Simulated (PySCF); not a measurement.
# How long does PBE0 take for NH4OBr?

NH4OBr (SMILES Br.NO) has 7 atoms, and is taken here as neutral and with spin multiplicity 1. An NMR calculation at the PBE0/pcSseg-1 level (95 basis functions) needed 5.2 s in PySCF, on 1 thread of an Arm Neoverse N1. Every run below took under a minute.

Neighbour distances: N–O 1.40 Å, Br–H 1.45 Å, O–H 0.97 Å, N–H 1.02 Å. No bond of normal length joins HBr and NH3O, which come within 3.63 Å. NMR calculation, run with PySCF 2.14.0 (with in-house routines). Settings: pcSseg-1 (95 functions); density fitting. PBE0 took 5.2 s on 1 thread of an Arm Neoverse N1. Result: mean H shielding 28.21 ppm, HOMO–LUMO gap 7.63 eV.

Another geometry was used too. Neighbour distances: N–O 1.41 Å, Br–H 1.44 Å, O–H 0.96 Å, N–H 1.02 Å. No bond of normal length joins HBr and NH3O, which come within 1.88 Å. TDDFT calculation with polarisability, computed with PySCF 2.14.0 (with in-house routines). Settings: def2-TZVPD (170 functions); density fitting. CAM-B3LYP (6 singlets and 2 triplets) took 27 s on 1 thread of an Arm Neoverse N1. Result: lowest singlet excitation 6.33 eV, HOMO–LUMO gap 9.43 eV.

Times are wall-clock times, each measured once on a host shared with other jobs, which makes it rough. The results hold for the settings shown, and need not be converged.
